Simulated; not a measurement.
# Mg2C3 at 4 levels of theory: results, times and hardware

The system is a crystal of composition Mg2C3. A run at the HSE06 level (10 atoms, 4×4×4 k mesh) took 13 s, on 8 threads of an Intel Xeon 6975P-C (Granite Rapids).

Cell: 10 atoms, space group Pnnm, edges of 5.268, 6.394 and 3.709 Å, angles of 90°, 12.49 Å³ per atom. Single points with forces and stress, run with an electronic-structure code. Settings: no spin polarisation.
- PBEsol (plane waves to 420 eV with PAW (an earlier set); 4×4×6 mesh): 9.9 s on 4 threads of an Intel Xeon at 2.6 GHz (Ice Lake); gap 1.57 eV, pressure 0.0 GPa, largest force 0.003 eV/Å
- r²SCAN (plane waves to 500 eV with PAW (an earlier set); 6×4×8 mesh): 4.6 s on 4 threads of an AMD EPYC 9R45 (Zen 5); gap 1.97 eV, pressure −0.2 GPa, largest force 0.335 eV/Å
- HSE06 (plane waves to 420 eV with PAW (an earlier set); 4×4×4 mesh): 13 s on 8 threads of an Intel Xeon 6975P-C (Granite Rapids); gap 2.41 eV, pressure −0.8 GPa, largest force 0.631 eV/Å

No ratio to PBEsol is drawn for r²SCAN or HSE06, since the runs differ in hardware and settings.

Starting cell: 10 atoms, space group Pnnm, edges of 5.291, 6.448 and 3.742 Å, angles of 90°, 12.77 Å³ per atom. Relaxations of cell and atoms, run with an electronic-structure code. Settings: a 6×4×8 k mesh; no spin polarisation.
- PBE (plane waves to 420 eV with PAW (an earlier set)): 14 s on 4 threads of an Intel Xeon 6975P-C (Granite Rapids); relaxed volume 12.76 Å³/atom, gap 1.66 eV
- r²SCAN (plane waves to 500 eV with PAW (an earlier set)): 58 s on 4 threads of an Arm Neoverse V1; relaxed volume 12.54 Å³/atom, gap 1.99 eV

No cost ratio is given, since the runs differ in hardware and settings.

The HSE06 run was launched with `dft run input.yaml --threads 8 --pin off --max-ram 22528MiB --backend cpu --events-out ev --progress --plain --runs-dir out`.

Times are wall-clock times, each measured once on a shared host, where other jobs can slow it. The program was a development build of December 2026, and later builds may differ in speed. Gaps are read on the k mesh, which can miss the band edges. Results belong to these settings; their convergence is not shown here.
